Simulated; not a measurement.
# The cost of calculations on CaAl15N16

The system is a supercell of composition CaAl15N16 with a charge of −1 per cell. A run at the HSE06 level (32 atoms, 1×1×1 shifted k mesh) took 31 s, on one NVIDIA H100 GPU and 2 threads of an AMD EPYC 7R13 (Zen 3), building on an earlier run. Every run below took under a minute.

Cell: 32 atoms, edges of 6.260, 6.260 and 10.036 Å, angles of 90°, 90° and 120°, 10.65 Å³ per atom. Single points with forces, run with an electronic-structure code. Settings: a 1×1×1 shifted k mesh; no spin polarisation. Each run used one NVIDIA H100 GPU and 2 threads of an AMD EPYC 7R13 (Zen 3).

| Method | Basis | Gap (eV) | Largest force (eV/Å) | Wall time | Notes |
| --- | --- | --- | --- | --- | --- |
| PBE | PAW, 550 eV | 4.57 | 0.007 | 29 s |  |
| r²SCAN | PAW, 500 eV | 5.15 | 0.160 | 31 s |  |
| HSE06 | PAW, 420 eV | 5.99 | 0.137 | 31 s | started from an earlier run; also populations and analysis of states |

No ratio to PBE is drawn for r²SCAN or HSE06, since the runs differ in settings.

Each time is the wall time of a single run on a shared host, where other jobs can slow it. Other jobs may have used the GPU too. The program was a development build of December 2026, and later builds may differ in speed. Gaps lie between the cell's highest filled and lowest empty level on the k mesh. The 1×1×1 mesh is coarse, and a denser one would cost more. The results hold for the settings shown, and need not be converged.
